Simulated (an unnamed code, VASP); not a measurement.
Timings for CdPbCl4: PBEsol and r²SCAN

The system is a crystal of composition CdPbCl4. A relaxation of cell and atoms at the r²SCAN+rVV10 level (6 atoms, 6×6×6 k mesh) finished in 2.4 min in the unnamed code, on 2 threads of an Arm Neoverse V2.

Starting cell: 6 atoms, space group I4, edges of 5.707 Å, angles of 111.3°, 111.3° and 105.9°, 23.78 Å³ per atom. Relaxation of cell and atoms, computed with the unnamed code. Settings: plane waves to 500 eV with PAW; a 6×6×6 k mesh; no spin polarisation. r²SCAN+rVV10 took 2.4 min on 2 threads of an Arm Neoverse V2. Result: relaxed volume 23.99 Å³/atom, gap 0.54 eV.

The cell is the same as at the start above. Single point with forces and stress, run with VASP 6.6.1. Settings: plane waves to 500 eV with PAW (Cd, Cl, Pb_d); a 6×6×6 k mesh; no spin polarisation; PBEsol with 1 MPI rank on an Intel Xeon. Result: gap 0.14 eV, pressure 0.1 GPa, largest force 0.019 eV/Å.

The r²SCAN+rVV10 run was launched with:
    dft run input.yaml --threads 2 --pin off --max-ram 2211MiB --backend cpu --events-out ev --progress --plain --runs-dir out

Times are wall-clock times, each measured once on a host shared with other jobs, which makes it rough. The times of the unnamed code are those of a development build of December 2026. Gaps are read on the k mesh, which can miss the band edges. Results belong to these settings; their convergence is not shown here.
